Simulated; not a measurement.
# MgH3OCl: results and run times by method

MgH3OCl has 6 atoms, and is taken here as neutral and with spin multiplicity 1. A run at the CCSD(T)/def2-TZVPP level (147 basis functions) finished in 24 s, on 2 threads of an Arm Neoverse V1.

Neighbour distances: Mg–Cl 2.24 Å, Mg–O 2.06 Å, Mg–H 1.70 Å, O–H 0.96 Å. Single points, run with an electronic-structure code. Each one ran with 2 threads of an Arm Neoverse V1.

| Method | Basis | Energy (hartree) | Correlation energy (hartree) | HOMO–LUMO gap (eV) | Wall time | Notes |
| --- | --- | --- | --- | --- | --- | --- |
| LDA | def2-TZVPP (147 functions) | −734.43886 | – | – | 0.81 s |  |
| PBE-D4 | def2-TZVPP (147 functions) | −737.04622 | – | – | 1.3 s |  |
| B97M-V | def2-TZVPP (147 functions) | −737.26504 | – | – | 6.5 s |  |
| r²SCAN-D4 | def2-TZVPP (147 functions) | −737.35142 | – | – | 3.1 s |  |
| HF | STO-3G (26 functions) | −727.37775 | – | – | 0.10 s |  |
| B3LYP-D4 | def2-TZVPP (147 functions) | −737.49295 | – | – | 1.9 s |  |
| PBE0-D4 | def2-TZVPP (147 functions) | −737.10616 | – | 6.70 | 1.9 s |  |
| ωB97M-V | def2-TZVPP (147 functions) | −737.38092 | – | – | 6.5 s |  |
| PBE-QIDH | def2-TZVPP (147 functions) | −736.98057 | – | – | 3.0 s | 7 frozen orbitals |
| MP2 | def2-QZVPP (280 functions) | −736.62715 | −0.73843 | – | 7.5 s | 7 frozen orbitals |
| RPA@PBE | def2-TZVPP (147 functions) | −736.87670 | −1.04271 | – | 2.8 s | 7 frozen orbitals |
| CCSD(T) | def2-TZVPP (147 functions) | −736.57102 | −0.70820 | – | 24 s | 7 frozen orbitals |

At the same numerical settings on the same kind of machine, PBE-QIDH/def2-TZVPP took about 2.3 times as long as PBE-D4/def2-TZVPP, RPA@PBE/def2-TZVPP about 2.2 times and CCSD(T)/def2-TZVPP about 18 times. No ratio to PBE-D4/def2-TZVPP is drawn for MP2/def2-QZVPP, since the runs differ in settings.

The CCSD(T)/def2-TZVPP run was launched with `dft run in.yaml --threads 2 --pin off --events-out ev --progress --plain --max-ram 4352MiB`.

Each time is the wall time of a single run on a host shared with other jobs, which makes it rough. The program was a development build of December 2026, and later builds may differ in speed. Unless noted, its times include a search for a lower state from other starts. The results hold for the settings shown, and need not be converged.
